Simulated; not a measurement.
# The cost of calculations on Mo2O2

Mo2O2 has 4 atoms, and is taken here with a charge of +1 and with spin multiplicity 2. A run at the CCSD(T)/def2-TZVP level (142 basis functions) finished in 66 s, on 4 threads of an Arm Neoverse V2, building on an earlier run.

Neighbour distances: Mo–Mo 2.84 Å, Mo–O 1.81 to 1.97 Å. Single points, computed with an electronic-structure code. Settings: def2-TZVP (142 functions); unrestricted; no search from other starts; core potential; started from an earlier run. Each run used 4 threads of an Arm Neoverse V2.

| Method | Energy (hartree) | Correlation energy (hartree) | Wall time | Notes |
| --- | --- | --- | --- | --- |
| BLYP-D4 | −286.61960 | – | 6.5 s |  |
| PBE-D4 | −286.57190 | – | 3.6 s | also forces |
| r²SCAN-D4 | −286.67399 | – | 7.0 s |  |
| HF | −284.70466 | – | 3.3 s |  |
| B3LYP-D4 | −286.70147 | – | 8.0 s |  |
| PBE0-D4 | −286.48197 | – | 8.0 s |  |
| ωB97M-V | −286.43139 | – | 39 s |  |
| RPA@PBE | −286.29268 | −1.72373 | 5.5 s | 2 frozen orbitals |
| CCSD(T) | −285.87667 | −1.17199 | 66 s | 2 frozen orbitals |

No ratio to PBE-D4 is drawn for the higher levels, since the runs differ in settings. ⟨S²⟩ of the unrestricted determinant reaches 3.77, against 0.75 for a pure spin state.

The CCSD(T) run was launched with `dft run in.yaml --threads 4 --pin off --events-out ev --progress --plain --max-ram 3916MiB`.

Each time is the wall time of a single run on a host shared with other jobs, which makes it rough. The times of the program are those of a development build of December 2026. Results belong to these settings; their convergence is not shown here.
